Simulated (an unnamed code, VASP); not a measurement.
# How long does r²SCAN take for Cu6O6?

The system is a slab of composition Cu6O6. A run at the r²SCAN level (12 atoms, 7×7×1 k mesh) finished in 58 min in VASP, with 1 MPI rank on an Intel Xeon.

Starting cell: 12 atoms, edges of 2.949, 6.624 and 21.397 Å, angles of 90°, 90° and 116.3°. Relaxation of the atoms, run with the unnamed code. Settings: plane waves to 420 eV with PAW; a 13×6×1 k mesh; no spin polarisation; PBE. Result: no gap.

Another structure of this composition: 12 atoms, edges of 2.900, 2.900 and 29.909 Å, angles of 90°, 90° and 72.3°. Single point with forces, stress and fields on a grid, run with VASP 6.6.1. Settings: plane waves to 580 eV with PAW (Cu, O); a 7×7×1 k mesh; no spin polarisation. r²SCAN took 58 min with 1 MPI rank on an Intel Xeon. Result: no gap, largest force 2.635 eV/Å.

The forces show that the atoms are well away from equilibrium. The time of r²SCAN includes a first step with PBE, which took 20 min.

Each step of the r²SCAN run was launched with `mpirun -np 1 vasp_std > vasp.out`.

Times are wall-clock times, each measured once on a shared host, where other jobs can slow it. Results belong to these settings; their convergence is not shown here.
